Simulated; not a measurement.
# How long does PBE0 take for C5H4N2?

C5H4N2 (SMILES N#Cc1cc[nH]c1) has 11 atoms, and is taken here as neutral and with spin multiplicity 3, which need not be its ground state. A run at the PBE0/def2-SVPD level (172 basis functions) finished in 11 s, on 2 threads of an Arm Neoverse V1.

Neighbour distances: C–N 1.17 to 1.38 Å, C–C 1.38 to 1.43 Å, N–H 1.01 Å, C–H 1.09 Å. Single point, computed with an electronic-structure code. Settings: def2-SVPD (172 functions); unrestricted. PBE0 took 11 s on 2 threads of an Arm Neoverse V1. Result: energy −301.71591 hartree.

Another geometry was used too. Neighbour distances: C–N 1.15 to 1.36 Å, C–C 1.36 to 1.42 Å, N–H 1.01 Å, C–H 1.07 Å. Single point, computed with an electronic-structure code. Settings: def2-SVP (118 functions); unrestricted; no search from other starts. r²SCAN-D4 took 5.4 s on 2 threads of an Arm Neoverse V1. Result: energy −301.87491 hartree.

The PBE0/def2-SVPD run was launched with `dft run input.yaml --threads 2 --pin off --max-ram 5220MiB --events-out events.jsonl --progress --plain --runs-dir runs`.

Times are wall-clock times, each measured once on a host shared with other jobs, which makes it rough. The program was a development build of December 2026, and later builds may differ in speed. Unless noted, its times include a search for a lower state from other starts. Results belong to these settings; their convergence is not shown here.
